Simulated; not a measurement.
Timings for CClFI: PBE, CCSD(T) and more

CClFI (SMILES F[C+](Cl)I) has 4 atoms, and is taken here with a charge of +1 and with spin multiplicity 1. A run at the CCSD(T)/def2-TZVPP level (154 basis functions) finished in 25 s, on 2 threads of an Arm Neoverse V1. Every run below took under a minute.

Neighbour distances: C–I 2.00 Å, C–Cl 1.63 Å, C–F 1.27 Å. Single points, computed with an electronic-structure code. Settings: def2-TZVPP (154 functions); core potential. Each run used 2 threads of an Arm Neoverse V1.

Method     Energy (hartree)  Correlation energy (hartree)  HOMO–LUMO gap (eV)  Wall time  Notes
PBE-D4     −895.25002        –                             –                   2.2 s
r²SCAN-D4  −895.59917        –                             –                   4.5 s
B3LYP-D4   −895.68295        –                             –                   2.8 s
PBE0-D4    −895.29713        –                             4.58                2.7 s
ωB97M-V    −895.49584        –                             –                   9.5 s
CCSD(T)    −894.27883        −1.09720                      –                   25 s       11 frozen orbitals

On like hardware and at like settings, r²SCAN-D4 took about 2.0 times as long as PBE-D4, ωB97M-V about 4.3 times and CCSD(T) about 11 times.

The CCSD(T) run was launched with:
    dft run in.yaml --threads 2 --pin off --events-out ev --progress --plain --max-ram 4352MiB

Each time is the wall time of a single run on a shared host, where other jobs can slow it. The program was a development build of December 2026, and later builds may differ in speed. Unless noted, its times include a search for a lower state from other starts. The results hold for the settings shown, and need not be converged.
